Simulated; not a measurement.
# C2H9Al2GaS at 2 levels of theory: results, times and hardware

C2H9Al2GaS has 15 atoms, and is taken here as neutral and with spin multiplicity 3, which need not be its ground state. A run at the BCCD(T)/def2-mTZVPP level (190 basis functions) needed 8.2 min, on one NVIDIA H100 GPU and 2 threads of an AMD EPYC 7R13 (Zen 3).

Neighbour distances include: Ga–Al 2.67 Å, Ga–C 1.96 to 2.03 Å, Al–S 2.60 Å, Al–Al 2.61 Å. Single points, run with an electronic-structure code. Settings: unrestricted. Each one ran with one NVIDIA H100 GPU and 2 threads of an AMD EPYC 7R13 (Zen 3).

| Method | Basis | Energy (hartree) | Correlation energy (hartree) | Dipole (D) | Wall time | Notes |
| --- | --- | --- | --- | --- | --- | --- |
| BLYP-D3(BJ)-ATM | aug-cc-pVTZ (508 functions) | −2889.52472 | – | 1.89 | 13 s | no search from other starts; also forces |
| BCCD(T) | def2-mTZVPP (190 functions) | −2903.17954 | −0.88818 | – | 8.2 min | 26 frozen orbitals; scalar-relativistic |

No cost ratio is given, since the runs differ in settings.

The BCCD(T)/def2-mTZVPP run was launched with `dft run in.yaml --threads 2 --pin off --events-out ev --progress --plain --max-ram 32768MiB --backend cuda --devices 0, --max-vram 18GiB`.

Times are wall-clock times, each measured once on a shared host, where other jobs can slow it. Other jobs may have used the GPU too. The program was a development build of December 2026, and later builds may differ in speed. Unless noted, its times include a search for a lower state from other starts. The results hold for the settings shown, and need not be converged.
